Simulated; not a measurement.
How long does CCSD(T) take for C2H10Al2O2?

C2H10Al2O2 has 16 atoms, and is taken here as neutral and with spin multiplicity 1. A run at the CCSD(T)/def2-SVP level (142 basis functions) finished in 20 s, on 4 threads of an Arm Neoverse V2. Every run below took under a minute.

Neighbour distances include: Al–Al 2.82 Å, Al–O 1.86 Å, Al–C 1.95 Å, Al–H 1.59 Å. Single points, computed with an electronic-structure code. Each run used 4 threads of an Arm Neoverse V2.

Method        Basis                       Energy (hartree)  Correlation energy (hartree)  HOMO–LUMO gap (eV)  Dipole (D)  Wall time  Notes
BLYP-D4       def2-TZVPP (348 functions)  −717.79570        –                             5.27                –           4.1 s
revPBE-D4     def2-TZVPP (348 functions)  −717.68688        –                             5.38                –           4.1 s
B97M-V        def2-TZVPP (348 functions)  −717.70100        –                             5.90                –           16 s
r²SCAN        def2-TZVPP (348 functions)  −717.67587        –                             –                   0.86        8.5 s      also forces
CAM-B3LYP-D4  def2-TZVPP (348 functions)  −717.78296        –                             9.62                –           7.5 s
HSE06-D4      def2-TZVPP (348 functions)  −717.33930        –                             6.64                –           7.5 s
PBE0-D4       def2-TZVPP (348 functions)  −717.36481        –                             7.41                –           7.5 s
B2PLYP        def2-TZVPP (348 functions)  −717.44365        –                             –                   –           12 s       14 frozen orbitals
MP2           def2-TZVPP (348 functions)  −716.46062        −1.01964                      –                   –           10 s       14 frozen orbitals
RPA@PBE       def2-TZVPP (348 functions)  −717.06580        −1.69262                      –                   –           13 s       14 frozen orbitals
CCSD(T)       def2-SVP (142 functions)    −715.88951        −0.89442                      –                   –           20 s       14 frozen orbitals

On like hardware and at like settings, B2PLYP/def2-TZVPP took about 2.9 times as long as BLYP-D4/def2-TZVPP, MP2/def2-TZVPP about 2.4 times and RPA@PBE/def2-TZVPP about 3.0 times. No ratio to BLYP-D4/def2-TZVPP is drawn for r²SCAN/def2-TZVPP or CCSD(T)/def2-SVP, since the runs differ in settings.

The CCSD(T)/def2-SVP run was launched with:
    dft run in.yaml --threads 4 --pin off --events-out ev --progress --plain --max-ram 11315MiB

Each time is the wall time of a single run on a shared host, where other jobs can slow it. The program was a development build of December 2026, and later builds may differ in speed. Unless noted, its times include a search for a lower state from other starts. Results belong to these settings; their convergence is not shown here.
